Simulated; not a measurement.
What r²SCAN and CCSD(T) cost for B4N3H6Cl

B4N3H6Cl (SMILES BN1BNBNB1Cl) has 14 atoms, and is taken here as neutral and with spin multiplicity 1. A run at the CCSD(T)/def2-SVP level (146 basis functions) needed 71 s, on 2 threads of an Arm Neoverse V1. Every run below took under five minutes.

Neighbour distances: B–Cl 1.78 Å, B–N 1.43 to 1.47 Å, N–H 1.02 Å, B–H 1.21 Å. Single points, computed with an electronic-structure code. Each run used 2 threads of an Arm Neoverse V1.

Method   Basis                       Energy (hartree)  Correlation energy (hartree)  Wall time  Notes
MP2      def2-TZVPP (343 functions)  −726.69874        −1.17922                      21 s       12 frozen orbitals
CCSD(T)  def2-SVP (146 functions)    −726.10913        −1.03633                      71 s       12 frozen orbitals

No ratio is drawn from the two times, since the runs differ in settings.

Another geometry was used too. Neighbour distances: B–Cl 1.74 Å, B–N 1.41 to 1.45 Å, N–H 1.01 Å, B–H 1.17 Å. Single point, run with an electronic-structure code. Settings: def2-SVP (146 functions); no search from other starts. r²SCAN-D4 took 4.5 s on 2 threads of an Arm Neoverse V1. Result: energy −727.24864 hartree, HOMO–LUMO gap 5.62 eV.

The CCSD(T)/def2-SVP run was launched with:
    dft run input.yaml --threads 2 --pin off --max-ram 5220MiB --events-out events.jsonl --progress --plain --runs-dir runs

Each time is the wall time of a single run on a shared host, where other jobs can slow it. The times of the program are those of a development build of December 2026. Unless noted, its times include a search for a lower state from other starts. The results hold for the settings shown, and need not be converged.
